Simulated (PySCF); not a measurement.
# What BHandHLYP and B3LYP cost for C6H9

C6H9 (SMILES CC#C[CH]CC) has 15 atoms, and is taken here as neutral and with spin multiplicity 2. A run at the B3LYP-D3(BJ)/def2-TZVP level (240 basis functions) took 64 s in PySCF, on 1 thread of an Intel Xeon at 2.5 GHz. Every run below took under five minutes.

Neighbour distances: C–C 1.22 to 1.53 Å, C–H 1.08 to 1.10 Å. Single points, run with PySCF 2.14.0 (with in-house routines). Settings: unrestricted; density fitting. Each run used 1 thread of an Intel Xeon at 2.5 GHz.

| Method | Basis | Energy (hartree) | Dipole (D) | Wall time |
| --- | --- | --- | --- | --- |
| B3LYP-D3(BJ) | def2-TZVP (240 functions) | −234.07039 | 0.57 | 64 s |
| BHandHLYP | def2-SV(P) (102 functions) | −233.61198 | 0.50 | 29 s |

No cost ratio is given, since the runs differ in settings.

Each time is the wall time of a single run on a host shared with other jobs, which makes it rough. Results belong to these settings; their convergence is not shown here.
